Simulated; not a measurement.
# How long does r²SCAN take for InBGeH3Cl?

InBGeH3Cl has 7 atoms, and is taken here as neutral and with spin multiplicity 1. A run at the r²SCAN-D4/def2-SVP level (105 basis functions) took 2.1 s, on 2 threads of an Arm Neoverse V1. Every run below took under ten seconds.

Neighbour distances include: In–Cl 2.82 Å, In–B 2.48 Å, Ge–Cl 2.23 Å, B–Ge 2.13 Å. Single points, computed with an electronic-structure code. Hardware for each run: 2 threads of an Arm Neoverse V1.

| Method | Basis | Energy (hartree) | Wall time | Notes |
| --- | --- | --- | --- | --- |
| r²SCAN-D4 | def2-SVP (105 functions) | −2753.57362 | 2.1 s | no search from other starts; core potential |
| HF | STO-3G (62 functions) | −8215.29599 | 0.68 s |  |

No cost ratio is given, since the runs differ in settings.

The r²SCAN-D4/def2-SVP run was launched with `dft run input.yaml --threads 2 --pin off --max-ram 4350MiB --events-out events.jsonl --progress --plain --runs-dir runs`.

Each time is the wall time of a single run on a shared host, where other jobs can slow it. The program was a development build of December 2026, and later builds may differ in speed. Unless noted, its times include a search for a lower state from other starts. Results belong to these settings; their convergence is not shown here.
